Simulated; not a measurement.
# What r²SCAN and HSE06 cost for CaTiO3

The system is a periodic cell of composition CaTiO3. A run at the HSE06 level (40 atoms, 1×1×1 k mesh) needed 1.7 min, on 8 threads of an Arm Neoverse N1.

Cell: 40 atoms, space group Pm-3m, edges of 7.682 Å, angles of 90°, 11.33 Å³ per atom. Single points with forces, populations, fields on a grid and analysis of states, run with an electronic-structure code. Settings: a 1×1×1 k mesh; no spin polarisation. Each one ran with 8 threads of an Arm Neoverse N1.

| Method | Basis | Gap (eV) | Wall time |
| --- | --- | --- | --- |
| r²SCAN | PAW, 500 eV | 1.95 | 9.8 s |
| HSE06 | PAW, 420 eV | 3.06 | 1.7 min |

No ratio is drawn from the two times, since the runs differ in settings.

The HSE06 run was launched with `dft run in.yaml --threads 8 --pin off --max-ram 15200MiB --runs-dir r --events-out ev --progress --plain`.

Each time is the wall time of a single run on a host shared with other jobs, which makes it rough. The program was a development build of December 2026, and later builds may differ in speed. Gaps are read on the k mesh, which can miss the band edges. The 1×1×1 mesh is coarse, and a denser one would cost more. Results belong to these settings; their convergence is not shown here.
